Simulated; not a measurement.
# How long does CCSD(T) take for C6H3FTi?

C6H3FTi (SMILES C#[C][Ti]([F])([C]#C)[C]#C) has 11 atoms, and is taken here as neutral and with spin multiplicity 1. A run at the CCSD(T)/def2-SVP level (144 basis functions) needed 45 s, on 4 threads of an Arm Neoverse V1. Every run below took under a minute.

Neighbour distances: Ti–F 1.74 Å, Ti–C 2.01 Å, C–C 1.22 Å, C–H 1.07 Å. Single points, run with an electronic-structure code. Each one ran with 4 threads of an Arm Neoverse V1.

| Method | Basis | Energy (hartree) | Correlation energy (hartree) | HOMO–LUMO gap (eV) | Dipole (D) | Wall time | Notes |
| --- | --- | --- | --- | --- | --- | --- | --- |
| LDA | def2-TZVPP (323 functions) | −1174.95967 | – | 2.94 | – | 2.7 s |  |
| BLYP-D4 | def2-TZVPP (323 functions) | −1179.75495 | – | 2.93 | – | 5.5 s |  |
| B97M-V | def2-TZVPP (323 functions) | −1179.52644 | – | 3.26 | – | 18 s |  |
| r²SCAN-D4 | def2-TZVPP (323 functions) | −1179.55969 | – | 3.26 | 1.78 | 10 s | also forces |
| HSE06-D4 | def2-TZVPP (323 functions) | −1179.14189 | – | 4.16 | – | 8.0 s |  |
| PBE0-D4 | def2-TZVPP (323 functions) | −1179.16707 | – | 4.93 | – | 7.5 s |  |
| r²SCAN0-D4 | def2-TZVPP (323 functions) | −1179.46376 | – | 5.13 | – | 12 s |  |
| PBE-QIDH | def2-TZVPP (323 functions) | −1178.98825 | – | – | – | 16 s | 12 frozen orbitals |
| MP2 | def2-TZVPP (323 functions) | −1178.37124 | −1.56461 | – | – | 11 s | 12 frozen orbitals |
| RPA@PBE | def2-TZVPP (323 functions) | −1179.11309 | −2.44482 | – | – | 16 s | 12 frozen orbitals |
| CCSD(T) | def2-SVP (144 functions) | −1177.61580 | −1.32804 | – | – | 45 s | 12 frozen orbitals |

At the same numerical settings on the same kind of machine, PBE-QIDH/def2-TZVPP took about 5.7 times as long as LDA/def2-TZVPP, MP2/def2-TZVPP about 4.1 times and RPA@PBE/def2-TZVPP about 5.9 times. No ratio to LDA/def2-TZVPP is drawn for r²SCAN-D4/def2-TZVPP or CCSD(T)/def2-SVP, since the runs differ in settings.

The CCSD(T)/def2-SVP run was launched with `dft run in.yaml --threads 4 --pin off --events-out ev --progress --plain --max-ram 11315MiB`.

Times are wall-clock times, each measured once on a host shared with other jobs, which makes it rough. The program was a development build of December 2026, and later builds may differ in speed. Unless noted, its times include a search for a lower state from other starts. Results belong to these settings; their convergence is not shown here.
